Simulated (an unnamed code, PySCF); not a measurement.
# C6H5BCl2: results and run times by method

C6H5BCl2 (SMILES C=C1C=CC=C1B(Cl)Cl) has 14 atoms, and is taken here as neutral and with spin multiplicity 1. A run at the CCSD(T)/def2-SVP level (159 basis functions) needed 52 s in the unnamed code, on 4 threads of an Arm Neoverse V1.

Neighbour distances: B–Cl 1.77 Å, C–C 1.35 to 1.48 Å, B–C 1.52 Å, C–H 1.09 Å. Single points, computed with the unnamed code. Each one ran with 4 threads of an Arm Neoverse V1.

| Method | Basis | Energy (hartree) | Correlation energy (hartree) | Wall time | Notes |
| --- | --- | --- | --- | --- | --- |
| MP2 | def2-TZVPP (371 functions) | −1175.37630 | −1.40998 | 16 s | 17 frozen orbitals |
| CCSD(T) | def2-SVP (159 functions) | −1174.61175 | −1.23153 | 52 s | 17 frozen orbitals |

No ratio is drawn from the two times, since the runs differ in settings.

Another geometry was used too. Neighbour distances: B–Cl 1.73 Å, C–C 1.34 to 1.48 Å, B–C 1.53 Å, C–H 1.07 to 1.08 Å. NMR calculation with field gradients and a triplet excitation, computed with PySCF 2.14.0 (with in-house routines). Settings: pcSseg-1 (192 functions); density fitting; PBE0. Result: mean C shielding 38.6 ppm, mean H shielding 24.41 ppm, HOMO–LUMO gap 4.26 eV.

Neighbour distances: B–Cl 1.73 Å, C–C 1.34 to 1.48 Å, B–C 1.53 Å, C–H 1.07 to 1.08 Å. Single point, computed with the unnamed code. Settings: def2-SVP (159 functions); no search from other starts. r²SCAN-D4 took 2.6 s on 4 threads of an Arm Neoverse V1. Result: energy −1176.26734 hartree.

The CCSD(T)/def2-SVP run was launched with `dft run input.yaml --threads 4 --pin off --max-ram 7830MiB --events-out events.jsonl --progress --plain --runs-dir runs`.

Each time is the wall time of a single run on a host shared with other jobs, which makes it rough. The unnamed code was a development build of December 2026, and later builds may differ in speed. Unless noted, its times include a search for a lower state from other starts. Results belong to these settings; their convergence is not shown here.
